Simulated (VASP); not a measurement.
ZrBS: results and run times by method

The system is a crystal of composition ZrBS. A relaxation of cell and atoms at the r²SCAN level (6 atoms, 5×5×3 k mesh) finished in 25 min in VASP, with 1 MPI rank on an Intel Xeon.

Starting cell: 6 atoms, space group P4/nmm, edges of 3.372, 3.372 and 7.665 Å, angles of 90°, 14.53 Å³ per atom. Relaxations of cell and atoms, computed with VASP 6.6.1. Settings: a 5×5×3 k mesh; no spin polarisation. Hardware for each run: 1 MPI rank on an Intel Xeon.

Method  Basis                      Relaxed volume (Å³/atom)  Gap (eV)  Wall time
revPBE  PAW (B, S, Zr_sv), 500 eV  15.13                     none      6.3 min
r²SCAN  PAW (B, S, Zr_sv), 550 eV  14.93                     none      25 min

No ratio is drawn from the two times, since the runs differ in settings. The time of r²SCAN includes a first relaxation with PBE, which took 3.9 min.

Each step of the r²SCAN run was launched with:
    mpirun -np 1 vasp_std > vasp.out

Each time is the wall time of a single run on a shared host, where other jobs can slow it. Results belong to these settings; their convergence is not shown here.
